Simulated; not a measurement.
# Timings for Y2Pt: PBE and r²SCAN

The system is a crystal of composition Y2Pt. A run at the r²SCAN level (3 atoms, 12×12×12 k mesh) finished in 30 s, on 1 thread of an Intel Xeon 6975P-C (Granite Rapids). Every run below took under a minute.

Cell: 3 atoms, space group Fm-3m, edges of 4.877 Å, angles of 60°, 27.33 Å³ per atom. Single points with forces and stress, run with an electronic-structure code. Settings: no spin polarisation. Each run used 1 thread of an Intel Xeon 6975P-C (Granite Rapids).

| Method | Basis | k mesh | Gap (eV) | Pressure (GPa) | Wall time | Notes |
| --- | --- | --- | --- | --- | --- | --- |
| PBE | PAW, 420 eV | 4×4×4 | none | 0.6 | 0.73 s |  |
| r²SCAN | PAW, 500 eV | 12×12×12 | none | −0.9 | 30 s | also bands on a path, DOS, Bader charges and populations |

No ratio is drawn from the two times, since the runs differ in settings.

Starting cell: 3 atoms, space group Fm-3m, edges of 5.172 Å, angles of 60°, 32.61 Å³ per atom. Relaxation of cell and atoms, computed with an electronic-structure code. Settings: plane waves to 500 eV with PAW; a 6×6×6 k mesh; no spin polarisation. r²SCAN took 24 s on 1 thread of an Arm Neoverse V2. Result: relaxed volume 27.06 Å³/atom, no gap.

The r²SCAN (single point) run was launched with `dft run input.yaml --threads 1 --pin off --max-ram 3072MiB --backend cpu --events-out ev --progress --plain --runs-dir out`.

Times are wall-clock times, each measured once on a shared host, where other jobs can slow it. The times of the program are those of a development build of December 2026. Results belong to these settings; their convergence is not shown here.
